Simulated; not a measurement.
# AlN: results and run times by method

The system is a periodic cell of composition AlN. A run at the PBE0 level (96 atoms, 1×1×1 shifted k mesh) took 25 s, on one NVIDIA GB300 GPU and 8 threads of an Arm Neoverse V2. Every run below took under a minute.

Cell: 96 atoms, space group P1, edges of 9.295, 10.733 and 9.917 Å, angles of 90°, 10.31 Å³ per atom. Single points with forces, populations and analysis of states, computed with an electronic-structure code. Settings: plane waves to 420 eV with PAW; a 1×1×1 shifted k mesh; no spin polarisation; symmetry off. Each run used one NVIDIA GB300 GPU and 8 threads of an Arm Neoverse V2.

| Method | Gap (eV) | Largest force (eV/Å) | Wall time | Notes |
| --- | --- | --- | --- | --- |
| PBEsol | 3.64 | 16.809 | 3.9 s | also stress |
| PBE0 | 5.71 | 17.221 | 25 s |  |

No cost ratio is given, since the runs differ in settings. From PBEsol to PBE0 the gap goes from 3.64 to 5.71 eV. The forces show that the atoms are well away from equilibrium.

The PBE0 run was launched with `dft run in.yaml --threads 8 --pin off --max-ram 76000MiB --runs-dir r --events-out ev --progress --plain --backend cuda --devices 0,`.

Times are wall-clock times, each measured once on a shared host, where other jobs can slow it. Other jobs may have used the GPU too. The program was a development build of December 2026, and later builds may differ in speed. Gaps are read on the k mesh, which can miss the band edges. The results hold for the settings shown, and need not be converged.
